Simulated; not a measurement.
# The cost of calculations on MgH2OBrCl

MgH2OBrCl has 6 atoms, and is taken here as neutral and with spin multiplicity 1. A geometry optimisation at the PBE0-D4/def2-SVP level (92 basis functions) took 43 s, on 2 threads of an AMD EPYC 7B13 (Zen 3).

Neighbour distances at the start: Mg–Cl 2.20 Å, Mg–O 2.00 Å, Br–H 1.48 Å, O–H 0.96 Å. No bond of normal length joins MgHOCl and HBr, which come within 2.26 Å. Geometry optimisation, computed with an electronic-structure code. Settings: def2-SVP (92 functions). PBE0-D4 took 43 s on 2 threads of an AMD EPYC 7B13 (Zen 3). Result: energy −3309.83643 hartree, dipole 5.85 D.

Neighbour distances at the start: Mg–Cl 2.20 Å, Mg–O 1.98 Å, Br–H 1.47 Å, O–H 0.94 Å. No bond of normal length joins MgHOCl and HBr, which come within 2.26 Å. Geometry optimisation, run with an electronic-structure code. Settings: def2-SVP (92 functions). HF took 55 s on 2 threads of an Arm Neoverse N1. Result: energy −3307.17313 hartree, dipole 6.40 D.

The PBE0-D4 run was launched with `dft run input.yaml --threads 2 --pin off --max-ram 3072MiB --backend cpu --events-out ev --progress --plain --runs-dir out`.

Each time is the wall time of a single run on a shared host, where other jobs can slow it. The times of the program are those of a development build of December 2026. Unless noted, its times include a search for a lower state from other starts. Results belong to these settings; their convergence is not shown here.
